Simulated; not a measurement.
# Timings for C5HF5N: PBE, B2PLYP and more

C5HF5N (SMILES Fc1[nH+]c(F)c(F)c(F)c1F) has 12 atoms, and is taken here with a charge of +1 and with spin multiplicity 1. A run at the B2PLYP/def2-TZVPP level needed 32 s, on 4 threads of an Arm Neoverse N1. Every run below took under a minute.

Neighbour distances: C–F 1.29 to 1.30 Å, C–N 1.34 Å, C–C 1.38 to 1.40 Å, N–H 1.02 Å. Single points, computed with an electronic-structure code. Settings: def2-TZVPP. Hardware for each run: 4 threads of an Arm Neoverse N1.

| Method | Energy (hartree) | Wall time | Notes |
| --- | --- | --- | --- |
| LDA | −739.81226 | 4.3 s |  |
| PBE-D4 | −744.35478 | 7.7 s |  |
| r²SCAN-D4 | −744.76132 | 16 s |  |
| B3LYP-D4 | −745.09621 | 13 s |  |
| PBE0-D4 | −744.34616 | 12 s |  |
| ωB97M-V | −744.90252 | 34 s |  |
| B2PLYP | −744.62058 | 32 s | 11 frozen orbitals |

On like hardware and at like settings, r²SCAN-D4 took about 2.1 times as long as PBE-D4, ωB97M-V about 4.4 times and B2PLYP about 4.1 times.

The B2PLYP run was launched with `dft run input.yaml --threads 4 --pin off --max-ram 10240MiB --backend cpu --events-out ev --progress --plain --runs-dir out`.

Times are wall-clock times, each measured once on a shared host, where other jobs can slow it. The times of the program are those of a development build of December 2026. Unless noted, its times include a search for a lower state from other starts. The results hold for the settings shown, and need not be converged.
